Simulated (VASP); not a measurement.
# The cost of calculations on MgSi4N2

The system is a crystal of composition MgSi4N2. A run at the r²SCAN level (7 atoms, 12×12×4 k mesh) took 5.4 min in VASP, with 1 MPI rank on an Intel Xeon (Emerald Rapids). Every run below took under ten minutes.

Cell: 7 atoms, space group P-3m1, edges of 2.842, 2.842 and 12.455 Å, angles of 90°, 90° and 120°, 12.45 Å³ per atom. Single points with forces and stress, computed with VASP 6.6.1. Settings: a 12×12×4 k mesh; no spin polarisation.

| Method | Basis | Gap (eV) | Pressure (GPa) | Largest force (eV/Å) | Wall time | Hardware |
| --- | --- | --- | --- | --- | --- | --- |
| PBE | PAW (Mg, N, Si), 600 eV | none | −0.1 | 0.012 | 98 s | 1 MPI rank, Intel Xeon |
| r²SCAN | PAW (Mg, N, Si), 660 eV | none | −3.4 | 0.197 | 5.4 min | 1 MPI rank, Intel Xeon (Emerald Rapids) |

No cost ratio is given, since the runs differ in hardware and settings. The time of r²SCAN includes a first step with PBE, which took 78 s.

Each step of the r²SCAN run was launched with `mpirun -np 1 vasp_std > vasp.out`.

Times are wall-clock times, each measured once on a host shared with other jobs, which makes it rough. Results belong to these settings; their convergence is not shown here.
